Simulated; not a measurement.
# CH4B2Br: results and run times by method

CH4B2Br (SMILES B=C[BH2-]Br) has 8 atoms, and is taken here with a charge of −1 and with spin multiplicity 1. A run at the r²SCAN-D4/def2-SVPD level (133 basis functions) took 5.4 s, on 2 threads of an AMD EPYC (Zen 3).

Neighbour distances: B–Br 2.07 Å, B–C 1.37 to 1.65 Å, C–H 1.08 Å, B–H 1.16 to 1.21 Å. Single points, computed with an electronic-structure code. Each run used 2 threads of an AMD EPYC (Zen 3).

| Method | Basis | Energy (hartree) | Wall time | Notes |
| --- | --- | --- | --- | --- |
| r²SCAN-D4 | def2-SVPD (133 functions) | −2663.95284 | 5.4 s | no search from other starts |
| HF | STO-3G (37 functions) | −2633.01176 | 0.90 s |  |

No ratio is drawn from the two times, since the runs differ in settings.

The r²SCAN-D4/def2-SVPD run was launched with `dft run input.yaml --threads 2 --pin off --max-ram 4350MiB --events-out events.jsonl --progress --plain --runs-dir runs`.

Each time is the wall time of a single run on a host shared with other jobs, which makes it rough. The times of the program are those of a development build of December 2026. Unless noted, its times include a search for a lower state from other starts. The results hold for the settings shown, and need not be converged.
